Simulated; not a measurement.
# How long does r²SCAN take for LiBeB3H4?

LiBeB3H4 has 9 atoms, and is taken here as neutral and with spin multiplicity 1. A run at the r²SCAN-D4/def2-SVP level (80 basis functions) needed 1.9 s, on 2 threads of an Arm Neoverse V2. Every run below took under ten seconds.

Neighbour distances include: B–B 1.48 to 1.49 Å, Be–B 1.81 to 1.97 Å, Li–B 2.19 to 2.37 Å, Li–Be 2.52 Å. Single points, run with an electronic-structure code. Each one ran with 2 threads of an Arm Neoverse V2.

| Method | Basis | Energy (hartree) | Wall time | Notes |
| --- | --- | --- | --- | --- |
| r²SCAN-D4 | def2-SVP (80 functions) | −98.86675 | 1.9 s | no search from other starts |
| HF | STO-3G (29 functions) | −97.00772 | 0.10 s |  |

No cost ratio is given, since the runs differ in settings.

The r²SCAN-D4/def2-SVP run was launched with `dft run input.yaml --threads 2 --pin off --max-ram 4350MiB --events-out events.jsonl --progress --plain --runs-dir runs`.

Each time is the wall time of a single run on a shared host, where other jobs can slow it. The program was a development build of December 2026, and later builds may differ in speed. Unless noted, its times include a search for a lower state from other starts. The results hold for the settings shown, and need not be converged.
